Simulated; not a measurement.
# How long does r²SCAN take for C5H9BO?

C5H9BO (SMILES BOCCCC#C) has 16 atoms, and is taken here as neutral and with spin multiplicity 1. A run at the r²SCAN-D4/def2-SVP level (143 basis functions) took 1.4 s, on 4 threads of an Arm Neoverse V2. Every run below took under ten seconds.

Neighbour distances include: C–O 1.41 Å, B–O 1.32 Å, C–C 1.20 to 1.53 Å, C–H 1.05 to 1.10 Å. Single points, run with an electronic-structure code. Hardware for each run: 4 threads of an Arm Neoverse V2.

| Method | Basis | Energy (hartree) | Wall time | Notes |
| --- | --- | --- | --- | --- |
| r²SCAN-D4 | def2-SVP (143 functions) | −295.57028 | 1.4 s | no search from other starts |
| HF | STO-3G (44 functions) | −290.44730 | 0.14 s |  |

No ratio is drawn from the two times, since the runs differ in settings.

The r²SCAN-D4/def2-SVP run was launched with `dft run input.yaml --threads 4 --pin off --max-ram 7830MiB --events-out events.jsonl --progress --plain --runs-dir runs`.

Each time is the wall time of a single run on a shared host, where other jobs can slow it. The times of the program are those of a development build of December 2026. Unless noted, its times include a search for a lower state from other starts. Results belong to these settings; their convergence is not shown here.
